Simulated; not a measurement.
GeSi2HF2 at 2 levels of theory: results, times and hardware

GeSi2HF2 (SMILES F[Si+]=[Ge]([F])[SiH]) has 6 atoms, and is taken here with a charge of +1 and with spin multiplicity 1. A run at the r²SCAN-D4/def2-SVP level (101 basis functions) needed 7.9 s, on 1 thread of an Intel Xeon at 2.5 GHz (Skylake/Cascade Lake). Every run below took under ten seconds.

Neighbour distances: Ge–Si 2.55 to 2.59 Å, Ge–F 1.86 Å, Si–F 1.62 Å, Si–H 1.51 Å. Single points, computed with an electronic-structure code. Each one ran with 1 thread of an Intel Xeon at 2.5 GHz (Skylake/Cascade Lake).

Method     Basis                     Energy (hartree)  HOMO–LUMO gap (eV)  Wall time  Notes
r²SCAN-D4  def2-SVP (101 functions)  −2855.23080       1.87                7.9 s      no search from other starts
HF         STO-3G (47 functions)     −2819.36281       –                   3.9 s

No cost ratio is given, since the runs differ in settings. A busy host probably lengthened the runs of r²SCAN-D4/def2-SVP and HF/STO-3G.

The r²SCAN-D4/def2-SVP run was launched with:
    dft run input.yaml --threads 1 --pin off --max-ram 2610MiB --events-out events.jsonl --progress --plain --runs-dir runs

Times are wall-clock times, each measured once on a shared host, where other jobs can slow it. The program was a development build of December 2026, and later builds may differ in speed. Unless noted, its times include a search for a lower state from other starts. Results belong to these settings; their convergence is not shown here.
